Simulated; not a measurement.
# The cost of calculations on Al4H4Te4

Al4H4Te4 has 12 atoms, and is taken here as neutral and with spin multiplicity 3, which need not be its ground state. A run at the PBE0-D4/def2-TZVP level (372 basis functions) needed 5.9 min, on 4 threads of an Arm Neoverse V2. Every run below took under ten minutes.

Neighbour distances: Al–Te 2.69 to 2.70 Å, Al–H 1.59 Å. Single points, run with an electronic-structure code. Settings: def2-TZVP (372 functions); unrestricted; no search from other starts; core potential. Hardware for each run: 4 threads of an Arm Neoverse V2.

| Method | Energy (hartree) | Wall time | Notes |
| --- | --- | --- | --- |
| PBE-D4 | −2043.97828 | 85 s | started from an earlier run |
| r²SCAN-D4 | −2044.83891 | 2.7 min | started from an earlier run |
| PBE0-D4 | −2044.13385 | 5.9 min |  |

No ratio to PBE-D4 is drawn for r²SCAN-D4 or PBE0-D4, because of different settings or a start from an earlier run.

The PBE0-D4 run was launched with `dft run in.yaml --threads 4 --pin off --events-out ev --progress --plain --max-ram 6963MiB`.

Times are wall-clock times, each measured once on a host shared with other jobs, which makes it rough. The program was a development build of December 2026, and later builds may differ in speed. Results belong to these settings; their convergence is not shown here.
